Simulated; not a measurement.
# What PBE and HSE06 cost for W23GaSe48

The system is a supercell of composition W23GaSe48 with a charge of +1 per cell. A run at the HSE06 level (72 atoms, 1×1×1 shifted k mesh) needed 2.2 min, on one NVIDIA H100 GPU and 4 threads of an AMD EPYC 7R13 (Zen 3), building on an earlier run. Every run below took under five minutes.

Cell: 72 atoms, edges of 11.258, 11.258 and 12.826 Å, angles of 90°, 90° and 120°, 19.55 Å³ per atom. Single points with forces, computed with an electronic-structure code. Settings: spin-polarised; total moment held. Each one ran with one NVIDIA H100 GPU and 4 threads of an AMD EPYC 7R13 (Zen 3).

| Method | Basis | k mesh | Gap (eV) | Largest force (eV/Å) | Net moment (μB) | Wall time | Notes |
| --- | --- | --- | --- | --- | --- | --- | --- |
| PBE | PAW (an earlier set), 420 eV | 1×1×1 shifted | 0.14 | 0.014 | 2.00 | 7.0 s | started from an earlier run |
| r²SCAN | PAW (an earlier set), 500 eV | 2×2×2 shifted | 0.06 | 0.473 | 2.00 | 33 s |  |
| HSE06 | PAW (an earlier set), 420 eV | 1×1×1 shifted | – | 0.586 | – | 2.2 min | started from an earlier run; also populations, field gradients and analysis of states |

No ratio to PBE is drawn for r²SCAN or HSE06, since the runs differ in settings. At one k point in this cell, the results of HSE06 may be off.

Times are wall-clock times, each measured once on a shared host, where other jobs can slow it. Other jobs may have used the GPU too. The program was a development build of December 2026, and later builds may differ in speed. With spin, its times can include a search for a lower state. Gaps lie between the cell's highest filled and lowest empty level on the k mesh. Results belong to these settings; their convergence is not shown here.
